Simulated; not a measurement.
# AlSi2H4F2 at 2 levels of theory: results, times and hardware

AlSi2H4F2 (SMILES [F][Al]([F])[SiH+][SiH3]) has 9 atoms, and is taken here with a charge of +1 and with spin multiplicity 1. A run at the r²SCAN-D4/def2-SVP level (102 basis functions) finished in 2.0 s, on 2 threads of an Intel Xeon Platinum 8259CL (Cascade Lake). Every run below took under ten seconds.

Neighbour distances: Si–Si 2.43 Å, Al–Si 2.46 Å, Al–F 1.63 to 1.64 Å, Si–H 1.47 to 1.48 Å. Single points, computed with an electronic-structure code. Each one ran with 2 threads of an Intel Xeon Platinum 8259CL (Cascade Lake).

| Method | Basis | Energy (hartree) | HOMO–LUMO gap (eV) | Wall time | Notes |
| --- | --- | --- | --- | --- | --- |
| r²SCAN-D4 | def2-SVP (102 functions) | −1022.73419 | 2.61 | 2.0 s | no search from other starts |
| HF | STO-3G (41 functions) | −1008.53846 | – | 0.28 s |  |

No cost ratio is given, since the runs differ in settings.

The r²SCAN-D4/def2-SVP run was launched with `dft run input.yaml --threads 2 --pin off --max-ram 4350MiB --events-out events.jsonl --progress --plain --runs-dir runs`.

Times are wall-clock times, each measured once on a shared host, where other jobs can slow it. The program was a development build of December 2026, and later builds may differ in speed. Unless noted, its times include a search for a lower state from other starts. The results hold for the settings shown, and need not be converged.
